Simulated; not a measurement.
# The cost of calculations on C6H4Cl3F3Ti

C6H4Cl3F3Ti has 17 atoms, and is taken here as neutral and with spin multiplicity 3, which need not be its ground state. A run at the PBE0-D4/def2-TZVP level (459 basis functions) took 10 s, on one NVIDIA H100 GPU and 2 threads of an AMD EPYC 7R13 (Zen 3). Every run below took under a minute.

Neighbour distances include: Ti–Cl 2.21 Å, Ti–C 2.37 to 2.39 Å, C–F 1.35 to 1.36 Å, C–C 1.42 to 1.50 Å. Single points, computed with an electronic-structure code. Settings: def2-TZVP (459 functions); unrestricted; no search from other starts; density fitting. Each run used one NVIDIA H100 GPU and 2 threads of an AMD EPYC 7R13 (Zen 3).

| Method | Energy (hartree) | Wall time | Notes |
| --- | --- | --- | --- |
| PBE-D4 | −2759.72004 | 6.5 s | started from an earlier run |
| r²SCAN-D4 | −2760.69337 | 12 s | started from an earlier run |
| PBE0-D4 | −2759.84736 | 10 s |  |

No ratio to PBE-D4 is drawn for r²SCAN-D4 or PBE0-D4, because of different settings or a start from an earlier run. A busy host probably lengthened the runs of PBE-D4, r²SCAN-D4 and PBE0-D4.

The PBE0-D4 run was launched with `dft run in.yaml --threads 2 --pin off --events-out ev --progress --plain --max-ram 22528MiB --backend cuda --devices 0, --max-vram 18GiB`.

Times are wall-clock times, each measured once on a shared host, where other jobs can slow it. Other jobs may have used the GPU too. The program was a development build of December 2026, and later builds may differ in speed. The results hold for the settings shown, and need not be converged.
